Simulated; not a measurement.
# What PBE and CCSD(T) cost for ZnSiH4

ZnSiH4 has 6 atoms, and is taken here with a charge of +1 and with spin multiplicity 2. A run at the CCSD(T)/def2-TZVPP level (162 basis functions) took 69 s, on 2 threads of an Arm Neoverse V2. Every run below took under five minutes.

Neighbour distances: Si–H 1.48 to 1.49 Å. No bond of normal length joins SiH4 and Zn, which come within 3.60 Å. Single points, computed with an electronic-structure code. Settings: unrestricted. Each one ran with 2 threads of an Arm Neoverse V2.

| Method | Basis | Energy (hartree) | Correlation energy (hartree) | Wall time | Notes |
| --- | --- | --- | --- | --- | --- |
| PBE-D4 | def2-TZVPP (162 functions) | −2070.52198 | – | 4.8 s |  |
| r²SCAN-D4 | def2-TZVPP (162 functions) | −2070.89973 | – | 8.0 s |  |
| B3LYP-D4 | def2-TZVPP (162 functions) | −2071.03563 | – | 5.5 s |  |
| PBE0-D4 | def2-TZVPP (162 functions) | −2070.57614 | – | 3.9 s |  |
| ωB97M-V | def2-TZVPP (162 functions) | −2070.81055 | – | 13 s |  |
| B2PLYP | def2-TZVPP (162 functions) | −2070.54617 | – | 5.5 s | 14 frozen orbitals |
| MP2 | def2-QZVPP (290 functions) | −2069.46771 | −0.63032 | 12 s | 14 frozen orbitals |
| CCSD(T) | def2-TZVPP (162 functions) | −2069.37983 | −0.59281 | 69 s | 14 frozen orbitals |

No ratio to PBE-D4/def2-TZVPP is drawn for the higher levels, because of different settings or searches for a lower state.

The CCSD(T)/def2-TZVPP run was launched with `dft run in.yaml --threads 2 --pin off --events-out ev --progress --plain --max-ram 4352MiB`.

Times are wall-clock times, each measured once on a shared host, where other jobs can slow it. The times of the program are those of a development build of December 2026. Unless noted, its times include a search for a lower state from other starts. The results hold for the settings shown, and need not be converged.
